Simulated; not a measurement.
# The cost of calculations on ThCN

The system is a periodic cell of composition ThCN. A run at the dielectric-dependent PBE hybrid level (6 atoms, 4×4×2 k mesh) needed 56 s, on 8 threads of an Arm Neoverse V1. Every run below took under a minute.

Cell: 6 atoms, edges of 4.006, 4.006 and 7.414 Å, angles of 90.1°, 90.1° and 60°, 17.17 Å³ per atom. Single points with forces, stress, populations and fields on a grid, computed with an electronic-structure code. Settings: plane waves to 420 eV with PAW; a 4×4×2 k mesh; no spin polarisation. Hardware for each run: 8 threads of an Arm Neoverse V1.

| Method | Gap (eV) | Pressure (GPa) | Largest force (eV/Å) | Wall time | Notes |
| --- | --- | --- | --- | --- | --- |
| PBE | 2.41 | 0.1 | 0.053 | 0.84 s |  |
| HF | 10.14 | 5.8 | 4.155 | 19 s | also DOS |
| dielectric-dependent PBE hybrid | 3.41 | −1.3 | 0.708 | 56 s | also DOS |

No ratio to PBE is drawn for dielectric-dependent PBE hybrid, since the runs differ in settings. From PBE to dielectric-dependent PBE hybrid the gap goes from 2.41 to 3.41 eV.

The dielectric-dependent PBE hybrid run was launched with `dft run input.yaml --threads 8 --pin off --max-ram 12288MiB --backend cpu --events-out ev --progress --plain --runs-dir out`.

Each time is the wall time of a single run on a shared host, where other jobs can slow it. The program was a development build of December 2026, and later builds may differ in speed. Gaps are read on the k mesh, which can miss the band edges. Results belong to these settings; their convergence is not shown here.
